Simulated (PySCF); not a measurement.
# What OPBE and PBE0 cost for C6H10Se

C6H10Se (SMILES C=CCC(=C)[Se]C) has 17 atoms, and is taken here as neutral and with spin multiplicity 1. A TDDFT calculation at the PBE0/def2-SVPD level (241 basis functions) finished in 38 s in PySCF, on 1 thread of an Arm Neoverse V2. Every run below took under a minute.

Neighbour distances: C–Se 1.92 to 1.95 Å, C–C 1.32 to 1.50 Å, C–H 1.08 to 1.10 Å. TDDFT calculations with polarisability, run with PySCF 2.14.0 (with in-house routines). Settings: density fitting. Each one ran with 1 thread of an Arm Neoverse V2.
- OPBE (3-21G, 96 functions; 1 singlet): 16 s; lowest singlet excitation 4.68 eV, HOMO–LUMO gap 4.48 eV
- PBE0 (def2-SVPD, 241 functions; 6 singlets and 2 triplets): 38 s; lowest singlet excitation 4.71 eV, HOMO–LUMO gap 5.97 eV

No ratio is drawn from the two times, since the runs differ in settings.

Each time is the wall time of a single run on a shared host, where other jobs can slow it. The results hold for the settings shown, and need not be converged.
